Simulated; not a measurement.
# What r²SCAN and HSE06 cost for MgZr32O64

The system is a supercell of composition MgZr32O64 with a charge of +2 per cell. A run at the HSE06 level (97 atoms, 1×1×1 shifted k mesh) finished in 32 s, on one NVIDIA GB200 GPU and 8 threads of an Arm Neoverse V2. Every run below took under a minute.

Cell: 97 atoms, edges of 10.256, 10.423 and 10.590 Å, angles of 90°, 99.6° and 90°, 11.51 Å³ per atom. Single points with forces, populations and analysis of states, computed with an electronic-structure code. Settings: a 1×1×1 shifted k mesh; no spin polarisation; symmetry off. Each run used one NVIDIA GB200 GPU and 8 threads of an Arm Neoverse V2.
- r²SCAN (plane waves to 500 eV with PAW): 4.4 s; gap 4.39 eV, largest force 0.176 eV/Å
- HSE06 (plane waves to 420 eV with PAW): 32 s; gap 5.45 eV, largest force 0.255 eV/Å

No ratio is drawn from the two times, since the runs differ in settings.

The HSE06 run was launched with `dft run in.yaml --threads 8 --pin off --max-ram 118750MiB --runs-dir r --events-out ev --progress --plain --backend cuda --devices 0, --max-vram 170GiB`.

Times are wall-clock times, each measured once on a host shared with other jobs, which makes it rough. Other jobs may have used the GPU too. The times of the program are those of a development build of December 2026. Gaps lie between the cell's highest filled and lowest empty level on the k mesh. The results hold for the settings shown, and need not be converged.
